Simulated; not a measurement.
# Al6H: results and run times by method

Al6H has 7 atoms, and is taken here as neutral and with spin multiplicity 2. A run at the PBE0-D4/def2-TZVP level (228 basis functions) finished in 28 s, on 4 threads of an Arm Neoverse V2, building on an earlier run. Every run below took under a minute.

Neighbour distances: Al–Al 2.52 to 2.89 Å, Al–H 1.70 Å. Single points, run with an electronic-structure code. Settings: def2-TZVP (228 functions); unrestricted; no search from other starts; started from an earlier run. Each run used 4 threads of an Arm Neoverse V2.
- BLYP-D4: 6.0 s; energy −1455.21678 hartree
- PBE-D4 (also forces): 8.0 s; energy −1454.41022 hartree, dipole 0.09 D
- r²SCAN-D4: 40 s; energy −1455.02935 hartree
- BHLYP-D4: 28 s; energy −1455.15683 hartree
- PBE0-D4: 28 s; energy −1454.51940 hartree

No ratio to PBE-D4 is drawn for r²SCAN-D4, BHLYP-D4 or PBE0-D4, since the runs differ in settings. ⟨S²⟩ of the unrestricted determinant reaches 0.99, against 0.75 for a pure spin state.

The PBE0-D4 run was launched with `dft run in.yaml --threads 4 --pin off --events-out ev --progress --plain --max-ram 4787MiB`.

Times are wall-clock times, each measured once on a shared host, where other jobs can slow it. The times of the program are those of a development build of December 2026. The results hold for the settings shown, and need not be converged.
